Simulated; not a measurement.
# CuP2H6 at 11 levels of theory: results, times and hardware

CuP2H6 has 9 atoms, and is taken here with a charge of +1 and with spin multiplicity 1. A run at the CCSD(T)/def2-TZVPP level (232 basis functions) finished in 80 s, on 4 threads of an Arm Neoverse V1, building on an earlier run.

Neighbour distances: Cu–P 2.24 Å, P–H 1.43 Å. Single points, computed with an electronic-structure code. Settings: no search from other starts. Hardware for each run: 4 threads of an Arm Neoverse V1.

| Method | Basis | Energy (hartree) | Correlation energy (hartree) | HOMO–LUMO gap (eV) | Wall time | Notes |
| --- | --- | --- | --- | --- | --- | --- |
| BLYP-D4 | def2-TZVP (155 functions) | −2326.75724 | – | 4.84 | 1.4 s | started from an earlier run |
| PBE-D4 | def2-TZVP (155 functions) | −2326.09738 | – | 4.80 | 1.1 s | started from an earlier run |
| r²SCAN-D4 | def2-TZVP (155 functions) | −2326.59580 | – | 5.08 | 2.6 s | started from an earlier run |
| HF | 6-31G (65 functions) | −2323.25733 | – | 12.79 | 0.35 s |  |
| CAM-B3LYP-D4 | def2-TZVP (155 functions) | −2326.78142 | – | 9.80 | 2.0 s | started from an earlier run |
| LC-ωPBE | def2-TZVP (155 functions) | −2326.25608 | – | 12.16 | 1.6 s | started from an earlier run |
| PBE0-D4 | def2-TZVP (155 functions) | −2326.15767 | – | 7.25 | 2.0 s | started from an earlier run |
| PBE-QIDH | def2-TZVP (155 functions) | −2325.69142 | – | – | 2.9 s | 19 frozen orbitals; started from an earlier run |
| MP2 | def2-TZVP (155 functions) | −2324.49921 | −0.75292 | – | 1.3 s | 19 frozen orbitals; started from an earlier run |
| RPA@PBE | def2-TZVP (155 functions) | −2324.80249 | −1.13400 | – | 2.5 s | 19 frozen orbitals; started from an earlier run |
| CCSD(T) | def2-TZVPP (232 functions) | −2324.61437 | −0.86568 | – | 80 s | 19 frozen orbitals; started from an earlier run |

No ratio to PBE-D4/def2-TZVP is drawn for the higher levels, because of different settings or a start from an earlier run.

The CCSD(T)/def2-TZVPP run was launched with `dft run in.yaml --threads 4 --pin off --events-out ev --progress --plain --max-ram 3916MiB`.

Each time is the wall time of a single run on a shared host, where other jobs can slow it. The times of the program are those of a development build of December 2026. The results hold for the settings shown, and need not be converged.
